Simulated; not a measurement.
# What HF and r²SCAN cost for C3H4B

C3H4B (SMILES [BH]C#CC) has 8 atoms, and is taken here as neutral and with spin multiplicity 2. A run at the r²SCAN-D4/def2-SVP level (76 basis functions) finished in 5.7 s, on 1 thread of an Intel Xeon Platinum 8175M (Skylake). Every run below took under ten seconds.

Neighbour distances: C–C 1.24 to 1.44 Å, B–C 1.40 Å, C–H 1.09 Å, B–H 1.14 Å. Single points, run with an electronic-structure code. Settings: unrestricted. Each run used 1 thread of an Intel Xeon Platinum 8175M (Skylake).

| Method | Basis | Energy (hartree) | Wall time | Notes |
| --- | --- | --- | --- | --- |
| r²SCAN-D4 | def2-SVP (76 functions) | −141.23970 | 5.7 s | no search from other starts |
| HF | STO-3G (24 functions) | −138.75365 | 0.54 s |  |

No ratio is drawn from the two times, since the runs differ in settings. ⟨S²⟩ of the unrestricted determinant reaches 1.13, against 0.75 for a pure spin state.

The r²SCAN-D4/def2-SVP run was launched with `dft run input.yaml --threads 1 --pin off --max-ram 2610MiB --events-out events.jsonl --progress --plain --runs-dir runs`.

Each time is the wall time of a single run on a shared host, where other jobs can slow it. The program was a development build of December 2026, and later builds may differ in speed. Unless noted, its times include a search for a lower state from other starts. The results hold for the settings shown, and need not be converged.
